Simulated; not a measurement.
# How long does CCSD(T) take for CHOS2?

CHOS2 has 5 atoms, and is taken here with a charge of +1 and with spin multiplicity 1. A run at the CCSD(T)/def2-TZVPP level (160 basis functions) took 24 s, on 2 threads of an Arm Neoverse V2.

Neighbour distances: S–S 1.87 Å, C–O 1.13 Å, S–H 1.37 Å. No bond of normal length joins CO and HS2, which come within 2.60 Å. Single points, run with an electronic-structure code. Settings: def2-TZVPP (160 functions). Each one ran with 2 threads of an Arm Neoverse V2.

| Method | Energy (hartree) | Correlation energy (hartree) | HOMO–LUMO gap (eV) | Wall time | Notes |
| --- | --- | --- | --- | --- | --- |
| PBE-D4 | −909.55902 | – | – | 1.9 s |  |
| r²SCAN-D4 | −909.89742 | – | – | 3.3 s |  |
| B3LYP-D4 | −910.05566 | – | – | 1.6 s |  |
| PBE0-D4 | −909.60693 | – | 3.05 | 1.7 s |  |
| ωB97M-V | −909.94918 | – | – | 6.0 s |  |
| CCSD(T) | −908.86820 | −0.75752 | – | 24 s | 12 frozen orbitals |

With matching settings and hardware, r²SCAN-D4 took about 1.7 times as long as PBE-D4, ωB97M-V about 3.1 times and CCSD(T) about 12 times.

The CCSD(T) run was launched with `dft run in.yaml --threads 2 --pin off --events-out ev --progress --plain --max-ram 4352MiB`.

Times are wall-clock times, each measured once on a shared host, where other jobs can slow it. The times of the program are those of a development build of December 2026. Unless noted, its times include a search for a lower state from other starts. The results hold for the settings shown, and need not be converged.
